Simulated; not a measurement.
# What PBE and CCSD(T) cost for B2H2O

B2H2O (SMILES BB=O) has 5 atoms, and is taken here as neutral and with spin multiplicity 1. A run at the CCSD(T)/def2-TZVPP level (121 basis functions) took 4.3 s, on 2 threads of an Arm Neoverse V2. Every run below took under ten seconds.

Neighbour distances: B–O 1.20 Å, B–B 1.67 Å, B–H 1.19 Å. Single points, computed with an electronic-structure code. Settings: def2-TZVPP (121 functions). Each run used 2 threads of an Arm Neoverse V2.
- PBE-D4: 0.65 s; energy −126.01576 hartree
- r²SCAN-D4: 1.2 s; energy −126.10606 hartree
- B3LYP-D4: 0.80 s; energy −126.19971 hartree
- PBE0-D4: 0.70 s; energy −126.02414 hartree, HOMO–LUMO gap 6.52 eV
- ωB97M-V: 2.5 s; energy −126.13517 hartree
- CCSD(T) (3 frozen orbitals): 4.3 s; energy −125.91562 hartree, correlation energy −0.45266 hartree

At the same numerical settings on the same kind of machine, ωB97M-V took about 2.0 times as long as r²SCAN-D4, and CCSD(T) about 3.4 times. No ratio to r²SCAN-D4 is drawn for B3LYP-D4 or PBE0-D4, because of a very short run.

The CCSD(T) run was launched with `dft run in.yaml --threads 2 --pin off --events-out ev --progress --plain --max-ram 4352MiB`.

Each time is the wall time of a single run on a shared host, where other jobs can slow it. The times of the program are those of a development build of December 2026. Unless noted, its times include a search for a lower state from other starts. The results hold for the settings shown, and need not be converged.
